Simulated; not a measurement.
# What PBEsol and HSE06 cost for Cd48PS47

The system is a supercell of composition Cd48PS47 with a charge of +1 per cell. A run at the HSE06 level (96 atoms, 1×1×1 shifted k mesh) took 3.4 min, on one NVIDIA GB200 GPU and 8 threads of an Arm Neoverse V2.

Cell: 96 atoms, edges of 12.371, 14.284 and 13.421 Å, angles of 90°, 24.70 Å³ per atom. Single point with forces, populations and analysis of states, computed with an electronic-structure code. Settings: plane waves to 420 eV with PAW; a 1×1×1 shifted k mesh; spin-polarised; symmetry off. HSE06 took 3.4 min on one NVIDIA GB200 GPU and 8 threads of an Arm Neoverse V2. Result: largest force 0.532 eV/Å.

At one k point in this cell, the results of HSE06 may be off. The forces show that the atoms are well away from equilibrium.

Starting cell: 96 atoms, edges of 12.371, 14.284 and 13.421 Å, angles of 90°, 24.70 Å³ per atom. Its atoms' positions may differ from those above. Relaxation of the atoms, run with an electronic-structure code. Further output: populations. Settings: plane waves to 420 eV with PAW; a 1×1×1 shifted k mesh; spin-polarised; symmetry off. PBEsol took 9.6 s on one NVIDIA GB200 GPU and 8 threads of an Arm Neoverse V2. Result: gap 0.10 eV, net moment 1.98 μB.

The HSE06 run was launched with `dft run in.yaml --threads 8 --pin off --max-ram 118750MiB --runs-dir r --events-out ev --progress --plain --backend cuda --devices 0, --max-vram 170GiB`.

Each time is the wall time of a single run on a shared host, where other jobs can slow it. Other jobs may have used the GPU too. The times of the program are those of a development build of December 2026. With spin, its times can include a search for a lower state. Gaps lie between the cell's highest filled and lowest empty level on the k mesh. The results hold for the settings shown, and need not be converged.
